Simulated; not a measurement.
# What PBEsol and r²SCAN cost for PtIn

The system is a crystal of composition PtIn. A relaxation of cell and atoms at the r²SCAN level (4 atoms, 12×12×8 k mesh) needed 3.0 min, on 1 thread of an Arm Neoverse V2. Every run below took under five minutes.

Starting cell: 4 atoms, space group P6_3/mmc, edges of 4.213, 4.213 and 5.560 Å, angles of 90°, 90° and 120°, 21.37 Å³ per atom. Relaxation of cell and atoms, run with an electronic-structure code. Settings: plane waves to 500 eV with PAW; a 12×12×8 k mesh; no spin polarisation. r²SCAN took 3.0 min on 1 thread of an Arm Neoverse V2. Result: relaxed volume 20.33 Å³/atom, no gap.

Starting cell: 4 atoms, space group P6_3/mmc, edges of 4.202, 4.202 and 5.509 Å, angles of 90°, 90° and 120°, 21.05 Å³ per atom. Relaxation of cell and atoms, computed with an electronic-structure code. Further output: fields on a grid. Settings: plane waves to 420 eV with PAW; a 12×12×8 k mesh; no spin polarisation. PBEsol took 90 s on 1 thread of an Arm Neoverse V1. Result: relaxed volume 20.01 Å³/atom, no gap.

The r²SCAN run was launched with `dft run input.yaml --threads 1 --pin off --max-ram 2560MiB --backend cpu --events-out ev --progress --plain --runs-dir out`.

Each time is the wall time of a single run on a shared host, where other jobs can slow it. The program was a development build of December 2026, and later builds may differ in speed. Results belong to these settings; their convergence is not shown here.
